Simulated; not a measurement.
# Timings for Si11N16: LDA, HSE06 and more

The system is a supercell of composition Si11N16 with a charge of −4 per cell. A run at the HSE06 level (27 atoms, 1×1×1 shifted k mesh) took 3.2 s, on one NVIDIA H100 GPU and 2 threads of an AMD EPYC 7R13 (Zen 3). Every run below took under ten seconds.

Cell: 27 atoms, edges of 7.663, 7.663 and 5.852 Å, angles of 90°, 90° and 120°, 11.02 Å³ per atom. Single points with forces, computed with an electronic-structure code. Settings: a 1×1×1 shifted k mesh; no spin polarisation. Each one ran with one NVIDIA H100 GPU and 2 threads of an AMD EPYC 7R13 (Zen 3).

| Method | Basis | Gap (eV) | Largest force (eV/Å) | Wall time |
| --- | --- | --- | --- | --- |
| LDA | PAW (an earlier set), 420 eV | 3.74 | 0.421 | 1.3 s |
| PBEsol | PAW (an earlier set), 420 eV | 3.76 | 0.067 | 1.4 s |
| r²SCAN | PAW (an earlier set), 500 eV | 4.42 | 0.457 | 1.9 s |
| HSE06 | PAW (an earlier set), 420 eV | 5.31 | 0.500 | 3.2 s |

No ratio to LDA is drawn for r²SCAN or HSE06, because of different settings or a GPU on a shared host. From LDA to HSE06 the gap goes from 3.74 to 5.31 eV.

Each time is the wall time of a single run on a shared host, where other jobs can slow it. Other jobs may have used the GPU too. The times of the program are those of a development build of December 2026. Gaps lie between the cell's highest filled and lowest empty level on the k mesh. The 1×1×1 mesh is coarse, and a denser one would cost more. Results belong to these settings; their convergence is not shown here.
